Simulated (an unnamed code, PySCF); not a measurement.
C6H7NSe: results and run times by method

C6H7NSe (SMILES c1cc(C2CC2)n[se]1) has 15 atoms, and is taken here as neutral and with spin multiplicity 1. A TDDFT calculation at the PBE0/def2-SVPD level (237 basis functions) finished in PySCF.

Neighbour distances include: N–Se 1.78 Å, C–Se 1.85 Å, C–N 1.31 Å, C–C 1.36 to 1.51 Å. Single points, computed with the unnamed code. Hardware for each run: 4 threads of an Arm Neoverse V1.

Method     Basis                     Energy (hartree)  Wall time  Notes
r²SCAN-D4  def2-SVP (165 functions)  −2688.43164       3.0 s      no search from other starts
HF         STO-3G (60 functions)     −2655.73825       0.32 s

No cost ratio is given, since the runs differ in settings.

Neighbour distances include: N–Se 1.78 Å, C–Se 1.85 Å, C–N 1.31 Å, C–C 1.36 to 1.51 Å. TDDFT calculation with polarisability, computed with PySCF 2.14.0 (with in-house routines). Settings: def2-SVPD (237 functions); density fitting; PBE0 (6 singlets and 2 triplets). Result: lowest singlet excitation 5.01 eV, HOMO–LUMO gap 5.81 eV.

The r²SCAN-D4/def2-SVP run was launched with:
    dft run input.yaml --threads 4 --pin off --max-ram 7830MiB --events-out events.jsonl --progress --plain --runs-dir runs

Times are wall-clock times, each measured once on a shared host, where other jobs can slow it. The unnamed code was a development build of December 2026, and later builds may differ in speed. Unless noted, its times include a search for a lower state from other starts. Results belong to these settings; their convergence is not shown here.
